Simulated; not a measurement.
# CH5ClSSi at 11 levels of theory: results, times and hardware

CH5ClSSi has 9 atoms, and is taken here with a charge of +1 and with spin multiplicity 2. A run at the CCSD(T)/def2-SVP level (93 basis functions) finished in 88 s, on 1 thread of an Arm Neoverse V2.

Neighbour distances include: Si–Cl 2.06 Å, Si–S 2.13 Å, Si–C 1.85 Å, S–H 1.34 Å. Single points, computed with an electronic-structure code. Settings: def2-SVP (93 functions); unrestricted. Each one ran with 1 thread of an Arm Neoverse V2.

| Method | Energy (hartree) | Correlation energy (hartree) | Wall time | Notes |
| --- | --- | --- | --- | --- |
| PBE | −1187.77126 | – | 17 s |  |
| SVWN5 | −1183.93468 | – | 9.6 s |  |
| r²SCAN | −1188.23395 | – | 44 s |  |
| HF | −1186.11377 | – | 6.3 s |  |
| B3LYP | −1188.38808 | – | 29 s |  |
| PBE0 | −1187.87497 | – | 30 s |  |
| ωB97M-V | −1188.23809 | – | 3.6 min |  |
| B2PLYP | −1187.86750 | – | 21 s | 16 frozen orbitals |
| MP2 | −1186.59408 | −0.48031 | 8.1 s | 16 frozen orbitals |
| RPA@PBE | −1186.92733 | −0.88361 | 30 s | 16 frozen orbitals |
| CCSD(T) | −1186.66866 | −0.55489 | 88 s | 16 frozen orbitals |

No ratio to PBE is drawn for the higher levels, because of different settings or searches for a lower state. MP2 gives 87 % of the correlation energy of CCSD(T).

The CCSD(T) run was launched with `dft run input.yaml --threads 1 --pin off --max-ram 2610MiB --events-out events.jsonl --progress --plain --runs-dir runs`.

Times are wall-clock times, each measured once on a shared host, where other jobs can slow it. The program was a development build of December 2026, and later builds may differ in speed. Unless noted, its times include a search for a lower state from other starts. The results hold for the settings shown, and need not be converged.
